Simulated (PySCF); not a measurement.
What KT3 and PBE0 cost for C16H19OP

C16H19OP (SMILES Cc1cc(C)c(P(C)(=O)c2ccccc2)c(C)c1) has 37 atoms, and is taken here as neutral and with spin multiplicity 1. An NMR calculation at the PBE0/pcSseg-2 level (921 basis functions) needed 3.5 min in PySCF, on 4 threads of an Arm Neoverse N1. Every run below took under five minutes.

Neighbour distances: P–O 1.50 Å, C–P 1.82 to 1.84 Å, C–C 1.39 to 1.51 Å, C–H 1.09 to 1.10 Å. NMR calculations, run with PySCF 2.14.0 (with in-house routines). Settings: pcSseg-2 (921 functions); density fitting. Each one ran with 4 threads of an Arm Neoverse N1.

Method  Mean C shielding (ppm)  Mean H shielding (ppm)  HOMO–LUMO gap (eV)  Wall time
KT3     76.6                    27.32                   4.15                1.9 min
PBE0    70.3                    27.10                   5.93                3.5 min

No cost ratio is given, since the runs differ in settings.

Each time is the wall time of a single run on a shared host, where other jobs can slow it. Results belong to these settings; their convergence is not shown here.
